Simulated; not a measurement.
B10Si: results and run times by method

B10Si has 11 atoms, and is taken here as neutral and with spin multiplicity 1. A run at the CCSD(T)/def2-SVP level (158 basis functions) took 37 s, on 4 threads of an Arm Neoverse V1, building on an earlier run. Every run below took under a minute.

Neighbour distances: B–Si 1.98 to 2.17 Å, B–B 1.58 to 2.09 Å. Single points, run with an electronic-structure code. Settings: no search from other starts; started from an earlier run. Hardware for each run: 4 threads of an Arm Neoverse V1.

Method     Basis                      Energy (hartree)  Correlation energy (hartree)  HOMO–LUMO gap (eV)  Dipole (D)  Wall time  Notes
PBE-D4     def2-TZVP (347 functions)  −537.33131        –                             1.90                0.65        8.0 s      also forces
revPBE-D4  def2-TZVP (347 functions)  −537.78461        –                             1.92                –           6.5 s
r²SCAN-D4  def2-TZVP (347 functions)  −537.65725        –                             2.14                –           14 s
HF         def2-TZVP (347 functions)  −535.45857        –                             8.14                –           7.5 s
PBE0-D4    def2-TZVP (347 functions)  −537.38419        –                             3.49                –           12 s
CCSD(T)    def2-SVP (158 functions)   −536.15807        −1.05516                      –                   –           37 s       15 frozen orbitals

No ratio to PBE-D4/def2-TZVP is drawn for r²SCAN-D4/def2-TZVP, PBE0-D4/def2-TZVP or CCSD(T)/def2-SVP, since the runs differ in settings.

The CCSD(T)/def2-SVP run was launched with:
    dft run in.yaml --threads 4 --pin off --events-out ev --progress --plain --max-ram 4787MiB

Times are wall-clock times, each measured once on a host shared with other jobs, which makes it rough. The times of the program are those of a development build of December 2026. Results belong to these settings; their convergence is not shown here.
